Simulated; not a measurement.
# Timings for CH5GeNO: PBE, CCSD(T) and more

CH5GeNO (SMILES N=[C](O)[GeH3]) has 9 atoms, and is taken here as neutral and with spin multiplicity 1. A run at the CCSD(T)/def2-TZVPP level (211 basis functions) finished in 96 s, on 4 threads of an Arm Neoverse V1. Every run below took under five minutes.

Neighbour distances include: Ge–C 1.98 Å, C–O 1.34 Å, C–N 1.26 Å, Ge–H 1.53 to 1.54 Å. Single points, computed with an electronic-structure code. Hardware for each run: 4 threads of an Arm Neoverse V1.

| Method | Basis | Energy (hartree) | Correlation energy (hartree) | HOMO–LUMO gap (eV) | Dipole (D) | Wall time | Notes |
| --- | --- | --- | --- | --- | --- | --- | --- |
| PBE-D4 | def2-TZVPP (211 functions) | −2247.64095 | – | 5.19 | 0.83 | 1.9 s | also forces |
| r²SCAN-D4 | def2-TZVPP (211 functions) | −2248.04836 | – | 5.67 | 0.89 | 3.9 s | also forces |
| PBE0-D4 | def2-TZVPP (211 functions) | −2247.69668 | – | 7.61 | – | 2.3 s |  |
| ωB97M-V | def2-TZVPP (211 functions) | −2247.96498 | – | 12.06 | 1.10 | 8.5 s | also forces |
| ωB97X-V | def2-TZVPP (211 functions) | −2247.90060 | – | 12.28 | – | 6.0 s |  |
| B2PLYP | def2-TZVPP (211 functions) | −2247.65036 | – | – | – | 3.9 s | 12 frozen orbitals |
| MP2 | def2-QZVPP (410 functions) | −2246.73105 | −1.17112 | – | – | 17 s | 12 frozen orbitals |
| CCSD(T) | def2-TZVPP (211 functions) | −2246.43003 | −0.92014 | – | – | 96 s | 12 frozen orbitals |

At the same numerical settings on the same kind of machine, r²SCAN-D4/def2-TZVPP took about 2.1 times as long as PBE-D4/def2-TZVPP, and ωB97M-V/def2-TZVPP about 4.6 times. No ratio to PBE-D4/def2-TZVPP is drawn for the other higher levels, since the runs differ in settings.

The CCSD(T)/def2-TZVPP run was launched with `dft run in.yaml --threads 4 --pin off --events-out ev --progress --plain --max-ram 10444MiB`.

Each time is the wall time of a single run on a shared host, where other jobs can slow it. The times of the program are those of a development build of December 2026. Unless noted, its times include a search for a lower state from other starts. The results hold for the settings shown, and need not be converged.
